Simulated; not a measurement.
# CH3ClFInS: results and run times by method

CH3ClFInS (SMILES F[CH2][In]([SH])[Cl]) has 8 atoms, and is taken here as neutral and with spin multiplicity 1. A run at the CCSD(T)/def2-TZVPP level (238 basis functions) needed 2.2 min, on 4 threads of an Intel Xeon Platinum 8175M (Skylake).

Neighbour distances include: In–Cl 2.33 Å, In–S 2.37 Å, In–C 2.17 Å, C–F 1.38 Å. Single points, computed with an electronic-structure code. Settings: core potential. Hardware for each run: 4 threads of an Intel Xeon Platinum 8175M (Skylake).

| Method | Basis | Energy (hartree) | Correlation energy (hartree) | HOMO–LUMO gap (eV) | Dipole (D) | Wall time | Notes |
| --- | --- | --- | --- | --- | --- | --- | --- |
| LDA | def2-TZVPP (238 functions) | −1184.26085 | – | 4.14 | – | 1.4 s |  |
| revPBE-D4 | def2-TZVPP (238 functions) | −1188.30511 | – | 4.31 | – | 2.1 s |  |
| B97M-V | def2-TZVPP (238 functions) | −1188.18592 | – | 4.76 | – | 7.0 s |  |
| r²SCAN-D4 | def2-TZVPP (238 functions) | −1188.39248 | – | 4.77 | 2.48 | 4.7 s | also forces |
| HSE06-D4 | def2-TZVPP (238 functions) | −1187.99148 | – | 5.56 | – | 4.3 s |  |
| PBE0-D4 | def2-TZVPP (238 functions) | −1188.01421 | – | 6.33 | – | 3.9 s |  |
| r²SCAN0-D4 | def2-TZVPP (238 functions) | −1188.33244 | – | 6.66 | – | 6.0 s |  |
| B2PLYP | def2-TZVPP (238 functions) | −1187.88054 | – | – | – | 6.5 s | 16 frozen orbitals |
| MP2 | def2-QZVPP (426 functions) | −1186.80932 | −1.32334 | – | – | 18 s | 16 frozen orbitals |
| RPA@PBE | def2-TZVPP (238 functions) | −1187.03647 | −1.65525 | – | – | 4.9 s | 16 frozen orbitals |
| CCSD(T) | def2-TZVPP (238 functions) | −1186.59602 | −1.14141 | – | – | 2.2 min | 16 frozen orbitals |

With matching settings and hardware, B2PLYP/def2-TZVPP took about 4.5 times as long as LDA/def2-TZVPP, RPA@PBE/def2-TZVPP about 3.4 times and CCSD(T)/def2-TZVPP about 93 times. No ratio to LDA/def2-TZVPP is drawn for r²SCAN-D4/def2-TZVPP or MP2/def2-QZVPP, since the runs differ in settings.

The CCSD(T)/def2-TZVPP run was launched with `dft run in.yaml --threads 4 --pin off --events-out ev --progress --plain --max-ram 10444MiB`.

Each time is the wall time of a single run on a host shared with other jobs, which makes it rough. The program was a development build of December 2026, and later builds may differ in speed. Unless noted, its times include a search for a lower state from other starts. The results hold for the settings shown, and need not be converged.
